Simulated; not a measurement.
# The cost of calculations on C5H8Si

C5H8Si (SMILES C=C1C=CC1[SiH3]) has 14 atoms, and is taken here as neutral and with spin multiplicity 1. A run at the r²SCAN-D4/def2-SVP level (128 basis functions) finished in 3.3 s, on 2 threads of an Intel Xeon at 2.7 GHz. Every run below took under ten seconds.

Neighbour distances: Si–C 1.90 Å, C–C 1.32 to 1.53 Å, Si–H 1.46 to 1.47 Å, C–H 1.07 to 1.09 Å. Single points, run with an electronic-structure code. Each run used 2 threads of an Intel Xeon at 2.7 GHz.

| Method | Basis | Energy (hartree) | Wall time | Notes |
| --- | --- | --- | --- | --- |
| r²SCAN-D4 | def2-SVP (128 functions) | −484.36700 | 3.3 s | no search from other starts |
| HF | STO-3G (42 functions) | −477.18152 | 0.49 s |  |

No ratio is drawn from the two times, since the runs differ in settings.

The r²SCAN-D4/def2-SVP run was launched with `dft run input.yaml --threads 2 --pin off --max-ram 4350MiB --events-out events.jsonl --progress --plain --runs-dir runs`.

Times are wall-clock times, each measured once on a shared host, where other jobs can slow it. The program was a development build of December 2026, and later builds may differ in speed. Unless noted, its times include a search for a lower state from other starts. Results belong to these settings; their convergence is not shown here.
